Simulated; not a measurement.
# C4H9NO2Si at 2 levels of theory: results, times and hardware

C4H9NO2Si (SMILES N[SiH2]OC1C=COC1) has 17 atoms, and is taken here as neutral and with spin multiplicity 1. A run at the r²SCAN-D4/def2-SVP level (161 basis functions) finished in 2.3 s, on 4 threads of an Arm Neoverse V1. Every run below took under ten seconds.

Neighbour distances include: Si–O 1.62 Å, Si–N 1.73 Å, C–O 1.35 to 1.42 Å, C–C 1.33 to 1.55 Å. Single points, computed with an electronic-structure code. Each run used 4 threads of an Arm Neoverse V1.

| Method | Basis | Energy (hartree) | Wall time | Notes |
| --- | --- | --- | --- | --- |
| r²SCAN-D4 | def2-SVP (161 functions) | −651.96283 | 2.3 s | no search from other starts |
| HF | STO-3G (53 functions) | −641.89897 | 0.24 s |  |

No ratio is drawn from the two times, since the runs differ in settings.

The r²SCAN-D4/def2-SVP run was launched with `dft run input.yaml --threads 4 --pin off --max-ram 7830MiB --events-out events.jsonl --progress --plain --runs-dir runs`.

Times are wall-clock times, each measured once on a shared host, where other jobs can slow it. The program was a development build of December 2026, and later builds may differ in speed. Unless noted, its times include a search for a lower state from other starts. The results hold for the settings shown, and need not be converged.
